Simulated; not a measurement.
# The cost of calculations on Al4P3

Al4P3 has 7 atoms, and is taken here with a charge of +1 and with spin multiplicity 3, which need not be its ground state. A run at the PBE0-D4/def2-TZVP level (259 basis functions) needed 93 s, on 4 threads of an Intel Xeon at 2.5 GHz. Every run below took under five minutes.

Neighbour distances: Al–P 2.20 to 2.44 Å, Al–Al 2.78 to 2.88 Å. Single points, run with an electronic-structure code. Settings: def2-TZVP (259 functions); unrestricted; no search from other starts. Each run used 4 threads of an Intel Xeon at 2.5 GHz.
- PBE-D4 (started from an earlier run): 26 s; energy −1992.67724 hartree
- PBE0-D4: 93 s; energy −1992.82567 hartree

No cost ratio is given, since the runs differ in settings.

The PBE0-D4 run was launched with `dft run in.yaml --threads 4 --pin off --events-out ev --progress --plain --max-ram 4787MiB`.

Each time is the wall time of a single run on a host shared with other jobs, which makes it rough. The program was a development build of December 2026, and later builds may differ in speed. The results hold for the settings shown, and need not be converged.
